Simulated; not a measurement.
# How long does PBE0 take for Ge4?

Ge4 has 4 atoms, and is taken here as neutral and with spin multiplicity 1. A run at the PBE0-D4/def2-TZVP level (192 basis functions) needed 5.5 s, on 4 threads of an Arm Neoverse V1. Every run below took under ten seconds.

Neighbour distances: Ge–Ge 2.42 to 2.85 Å. Single points, computed with an electronic-structure code. Settings: def2-TZVP (192 functions); no search from other starts. Each run used 4 threads of an Arm Neoverse V1.

| Method | Energy (hartree) | HOMO–LUMO gap (eV) | Wall time | Notes |
| --- | --- | --- | --- | --- |
| PBE-D4 | −8306.81576 | 0.77 | 2.6 s | started from an earlier run |
| r²SCAN-D4 | −8308.00671 | 0.96 | 6.5 s | started from an earlier run |
| PBE0-D4 | −8307.00568 | 2.28 | 5.5 s |  |

No ratio to PBE-D4 is drawn for r²SCAN-D4 or PBE0-D4, because of different settings or a start from an earlier run.

The PBE0-D4 run was launched with `dft run in.yaml --threads 4 --pin off --events-out ev --progress --plain --max-ram 4787MiB`.

Times are wall-clock times, each measured once on a shared host, where other jobs can slow it. The times of the program are those of a development build of December 2026. The results hold for the settings shown, and need not be converged.
